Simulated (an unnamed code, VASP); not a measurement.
# Timings for Hf9O18: r²SCAN

The system is a slab of composition Hf9O18. A run at the r²SCAN+rVV10 level (27 atoms, 9×9×1 k mesh) needed 16 s in the unnamed code, on one NVIDIA H100 GPU and 4 threads of an AMD EPYC 7R13 (Zen 3).

Cell: 27 atoms, edges of 6.182, 6.182 and 24.820 Å, angles of 90°, 90° and 120°. Single point with forces, computed with the unnamed code. Settings: plane waves to 500 eV with PAW (an earlier set); a 9×9×1 k mesh; no spin polarisation. r²SCAN+rVV10 took 16 s on one NVIDIA H100 GPU and 4 threads of an AMD EPYC 7R13 (Zen 3). Result: gap 4.72 eV, largest force 0.245 eV/Å.

Another structure of this composition: 27 atoms, edges of 6.244, 6.244 and 25.869 Å, angles of 90°, 90° and 120°. Single point with forces and stress, run with VASP 6.6.1. Settings: plane waves to 520 eV with PAW (Hf_pv, O); a 6×6×1 k mesh; no spin polarisation; PBE. Result: gap 4.12 eV, largest force 0.141 eV/Å.

Times are wall-clock times, each measured once on a host shared with other jobs, which makes it rough. Other jobs may have used the GPU too. The times of the unnamed code are those of a development build of December 2026. Gaps lie between the cell's highest filled and lowest empty level on the k mesh. The results hold for the settings shown, and need not be converged.
